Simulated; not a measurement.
# How long does r²SCAN take for C5H4N2O?

C5H4N2O (SMILES Cc1cc(C#N)no1) has 12 atoms, and is taken here as neutral and with spin multiplicity 1. A run at the r²SCAN-D4/def2-SVP level (132 basis functions) finished in 1.3 s, on 4 threads of an Arm Neoverse V2. Every run below took under ten seconds.

Neighbour distances include: N–O 1.34 Å, C–O 1.34 Å, C–N 1.14 to 1.31 Å, C–C 1.37 to 1.48 Å. Single points, computed with an electronic-structure code. Hardware for each run: 4 threads of an Arm Neoverse V2.

| Method | Basis | Energy (hartree) | Wall time | Notes |
| --- | --- | --- | --- | --- |
| r²SCAN-D4 | def2-SVP (132 functions) | −377.10392 | 1.3 s | no search from other starts |
| HF | STO-3G (44 functions) | −370.62364 | 0.14 s |  |

No ratio is drawn from the two times, since the runs differ in settings.

The r²SCAN-D4/def2-SVP run was launched with `dft run input.yaml --threads 4 --pin off --max-ram 7830MiB --events-out events.jsonl --progress --plain --runs-dir runs`.

Times are wall-clock times, each measured once on a shared host, where other jobs can slow it. The program was a development build of December 2026, and later builds may differ in speed. Unless noted, its times include a search for a lower state from other starts. The results hold for the settings shown, and need not be converged.
